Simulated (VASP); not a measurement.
# How long does r²SCAN take for AuCuF6?

The system is a crystal of composition AuCuF6. A relaxation of cell and atoms at the r²SCAN level (8 atoms, 4×4×4 k mesh) took 2.5 h in VASP, with 1 MPI rank on an Intel Xeon.

Starting cell: 8 atoms, space group Fm-3m, edges of 6.041 Å, angles of 60°, 19.48 Å³ per atom. Relaxations of cell and atoms, run with VASP 6.6.1. Further output: populations. Settings: a 4×4×4 k mesh; spin-polarised. Hardware for each run: 1 MPI rank on an Intel Xeon.
- PBEsol+U (plane waves to 600 eV with PAW (Au, Cu, F); U = 2 eV on Cu): 23 min; relaxed volume 15.19 Å³/atom, gap 0.06 eV
- r²SCAN (plane waves to 660 eV with PAW (Au, Cu, F)): 2.5 h; relaxed volume 15.28 Å³/atom, no gap

No cost ratio is given, since the runs differ in settings. The time of r²SCAN includes a first relaxation with PBE, which took 51 min.

Each step of the r²SCAN run was launched with `mpirun -np 1 vasp_std > vasp.out`.

Times are wall-clock times, each measured once on a host shared with other jobs, which makes it rough. Gaps are read on the k mesh, which can miss the band edges. The results hold for the settings shown, and need not be converged.
